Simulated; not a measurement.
C2H5NSSi at 8 levels of theory: results, times and hardware

C2H5NSSi (SMILES C[SiH](S)C#N) has 10 atoms, and is taken here as neutral and with spin multiplicity 1. A run at the CCSD(T)/def2-TZVPP level (247 basis functions) needed 96 s, on 4 threads of an Arm Neoverse V1.

Neighbour distances include: Si–S 2.13 Å, Si–C 1.85 to 1.86 Å, C–N 1.15 Å, S–H 1.34 Å. Single points, computed with an electronic-structure code. Hardware for each run: 4 threads of an Arm Neoverse V1.

Method     Basis                       Energy (hartree)  Correlation energy (hartree)  HOMO–LUMO gap (eV)  Dipole (D)  Wall time  Notes
PBE-D4     def2-TZVPP (247 functions)  −821.28398        –                             5.02                3.37        2.3 s      also forces
r²SCAN-D4  def2-TZVPP (247 functions)  −821.63939        –                             5.53                3.40        4.4 s      also forces
PBE0-D4    def2-TZVPP (247 functions)  −821.35244        –                             7.21                –           2.8 s
ωB97M-V    def2-TZVPP (247 functions)  −821.67573        –                             11.40               3.40        11 s       also forces
ωB97X-V    def2-TZVPP (247 functions)  −821.62322        –                             11.76               –           7.0 s
B2PLYP     def2-TZVPP (247 functions)  −821.41419        –                             –                   –           5.0 s      13 frozen orbitals
MP2        def2-QZVPP (461 functions)  −820.57783        −0.86635                      –                   –           19 s       13 frozen orbitals
CCSD(T)    def2-TZVPP (247 functions)  −820.57683        −0.89100                      –                   –           96 s       13 frozen orbitals

At the same numerical settings on the same kind of machine, r²SCAN-D4/def2-TZVPP took about 1.9 times as long as PBE-D4/def2-TZVPP, and ωB97M-V/def2-TZVPP about 4.7 times. No ratio to PBE-D4/def2-TZVPP is drawn for the other higher levels, since the runs differ in settings.

The CCSD(T)/def2-TZVPP run was launched with:
    dft run in.yaml --threads 4 --pin off --events-out ev --progress --plain --max-ram 10444MiB

Times are wall-clock times, each measured once on a shared host, where other jobs can slow it. The times of the program are those of a development build of December 2026. Unless noted, its times include a search for a lower state from other starts. The results hold for the settings shown, and need not be converged.
